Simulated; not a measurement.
# C10H10Cl4N2V: results and run times by method

C10H10Cl4N2V has 27 atoms, and is taken here as neutral and with spin multiplicity 2. A run at the RPA@PBE/def2-SVP level (321 basis functions) took 15 s, on one NVIDIA H100 GPU and 2 threads of an AMD EPYC 7R13 (Zen 3), building on an earlier run.

Neighbour distances include: V–Cl 2.23 to 2.25 Å, V–N 2.26 Å, C–N 1.35 Å, C–C 1.40 Å. Single points, computed with an electronic-structure code. Settings: unrestricted; no search from other starts. Each run used one NVIDIA H100 GPU and 2 threads of an AMD EPYC 7R13 (Zen 3).

| Method | Basis | Energy (hartree) | Correlation energy (hartree) | Wall time | Notes |
| --- | --- | --- | --- | --- | --- |
| PBE-D4 | def2-SVP (321 functions) | −3279.03911 | – | 24 s | started from an earlier run |
| r²SCAN-D4 | def2-TZVP (625 functions) | −3281.46634 | – | 15 s | density fitting; started from an earlier run |
| HF | STO-3G (124 functions) | −3239.19296 | – | 8.0 s |  |
| B3LYP-D4 | def2-TZVP (625 functions) | −3282.00217 | – | 15 s | density fitting; started from an earlier run |
| PBE0-D4 | def2-SVP (321 functions) | −3279.20727 | – | 77 s | started from an earlier run |
| MP2 | def2-SVP (321 functions) | −3275.84345 | −2.47114 | 2.0 min | 37 frozen orbitals; started from an earlier run |
| RPA@PBE | def2-SVP (321 functions) | −3277.14781 | −3.99580 | 15 s | 37 frozen orbitals; started from an earlier run |

No ratio to PBE-D4/def2-SVP is drawn for the higher levels, because of different settings or a start from an earlier run. ⟨S²⟩ of the unrestricted determinant reaches 2.68, against 0.75 for a pure spin state.

The RPA@PBE/def2-SVP run was launched with `dft run in.yaml --threads 2 --pin off --events-out ev --progress --plain --max-ram 32768MiB --backend cuda --devices 0, --max-vram 18GiB`.

Times are wall-clock times, each measured once on a host shared with other jobs, which makes it rough. Other jobs may have used the GPU too. The times of the program are those of a development build of December 2026. The results hold for the settings shown, and need not be converged.
